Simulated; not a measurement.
# CH6NOSi at 8 levels of theory: results, times and hardware

CH6NOSi (SMILES CO[SiH]N) has 10 atoms, and is taken here as neutral and with spin multiplicity 2. A run at the CCSD(T)/def2-TZVPP level (219 basis functions) needed 3.8 s, on one NVIDIA H100 GPU and 2 threads of an AMD EPYC 7R13 (Zen 3). Every run below took under a minute.

Neighbour distances include: Si–O 1.64 Å, Si–N 1.72 Å, C–O 1.41 Å, Si–H 1.50 Å. Single points, computed with an electronic-structure code. Settings: unrestricted.

| Method | Basis | Energy (hartree) | Correlation energy (hartree) | Dipole (D) | Wall time | Hardware | Notes |
| --- | --- | --- | --- | --- | --- | --- | --- |
| PBE-D4 | def2-TZVPP (219 functions) | −460.92741 | – | 1.99 | 3.7 s | 2 threads, AMD EPYC 7R13 (Zen 3) | also forces |
| r²SCAN-D4 | def2-TZVPP (219 functions) | −461.16101 | – | 1.96 | 7.0 s | 2 threads, AMD EPYC 7R13 (Zen 3) | also forces |
| B3LYP-D4 | def2-TZVPP (219 functions) | −461.31534 | – | 1.92 | 5.5 s | 2 threads, AMD EPYC 7R13 (Zen 3) | also forces |
| PBE0-D4 | def2-TZVPP (219 functions) | −460.96521 | – | – | 4.7 s | 2 threads, AMD EPYC 7R13 (Zen 3) |  |
| ωB97M-V | def2-TZVPP (219 functions) | −461.18187 | – | 1.87 | 14 s | 2 threads, AMD EPYC 7R13 (Zen 3) | also forces |
| B2PLYP | def2-TZVPP (219 functions) | −461.02608 | – | – | 7.0 s | 2 threads, AMD EPYC 7R13 (Zen 3) | 8 frozen orbitals |
| MP2 | def2-QZVPP (421 functions) | −460.51591 | −0.78205 | – | 2.5 s | 1 × NVIDIA H100 + 2 threads, AMD EPYC 7R13 (Zen 3) | 8 frozen orbitals |
| CCSD(T) | def2-TZVPP (219 functions) | −460.50590 | −0.79026 | – | 3.8 s | 1 × NVIDIA H100 + 2 threads, AMD EPYC 7R13 (Zen 3) | 8 frozen orbitals |

No ratio to PBE-D4/def2-TZVPP is drawn for the higher levels, because of different hardware or settings or searches for a lower state. A busy host probably lengthened these runs.

The CCSD(T)/def2-TZVPP run was launched with `dft run in.yaml --threads 2 --pin off --events-out ev --progress --plain --max-ram 22528MiB --backend cuda --devices 0, --max-vram 18GiB`.

Times are wall-clock times, each measured once on a shared host, where other jobs can slow it. Other jobs may have used the GPU too. The times of the program are those of a development build of December 2026. Unless noted, its times include a search for a lower state from other starts. The results hold for the settings shown, and need not be converged.
